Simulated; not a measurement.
EuSb at 2 levels of theory: results, times and hardware

The system is a crystal of composition EuSb. A run at the r²SCAN level (4 atoms, 10×10×5 k mesh) took 79 s, on 2 threads of an Arm Neoverse V1. Every run below took under five minutes.

Cell: 4 atoms, space group Pm-3m, edges of 3.934, 3.934 and 7.867 Å, angles of 90°, 30.43 Å³ per atom. Single points with forces, stress, populations and fields on a grid, computed with an electronic-structure code. Settings: a 10×10×5 k mesh; spin-polarised. Each run used 2 threads of an Arm Neoverse V1.

Method  Basis        Gap (eV)  Pressure (GPa)  Wall time  Notes
PBE     PAW, 420 eV  none      0.0             2.4 min    started from an earlier run; also bands on a path, DOS and Bader charges
r²SCAN  PAW, 500 eV  none      0.0             79 s

No cost ratio is given, since the runs differ in settings.

The r²SCAN run was launched with:
    dft run input.yaml --threads 2 --pin off --max-ram 2662MiB --backend cpu --events-out ev --progress --plain --runs-dir out

Times are wall-clock times, each measured once on a shared host, where other jobs can slow it. The times of the program are those of a development build of December 2026. With spin, its times can include a search for a lower state. The results hold for the settings shown, and need not be converged.
